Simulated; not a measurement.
# How long does CCSD(T) take for CH2ClFSi?

CH2ClFSi (SMILES F[Si]CCl) has 6 atoms, and is taken here as neutral and with spin multiplicity 1. A run at the CCSD(T)/def2-TZVP level (148 basis functions) finished in 35 s, on 1 thread of an Arm Neoverse V2. Every run below took under a minute.

Neighbour distances: C–Cl 1.79 Å, Si–F 1.65 Å, Si–C 1.92 Å, C–H 1.10 Å. Single points, computed with an electronic-structure code. Each one ran with 1 thread of an Arm Neoverse V2.

| Method | Basis | Energy (hartree) | Correlation energy (hartree) | HOMO–LUMO gap (eV) | Dipole (D) | Wall time | Notes |
| --- | --- | --- | --- | --- | --- | --- | --- |
| PBE0 | def2-TZVPD (184 functions) | −888.52599 | – | 4.52 | 0.67 | 7.2 s | also forces |
| CCSD(T) | def2-TZVP (148 functions) | −887.76283 | −0.76362 | – | – | 35 s | 12 frozen orbitals |

No ratio is drawn from the two times, since the runs differ in settings.

Another geometry was used too. Neighbour distances: C–Cl 1.80 Å, Si–F 1.65 Å, Si–C 1.93 Å, C–H 1.09 Å. Single point, computed with an electronic-structure code. Settings: def2-SVP (74 functions); no search from other starts. r²SCAN-D4 took 1.9 s on 1 thread of an Arm Neoverse V2. Result: energy −888.37986 hartree.

The CCSD(T)/def2-TZVP run was launched with `dft run input.yaml --threads 1 --pin off --max-ram 2610MiB --events-out events.jsonl --progress --plain --runs-dir runs`.

Times are wall-clock times, each measured once on a host shared with other jobs, which makes it rough. The program was a development build of December 2026, and later builds may differ in speed. Unless noted, its times include a search for a lower state from other starts. The results hold for the settings shown, and need not be converged.
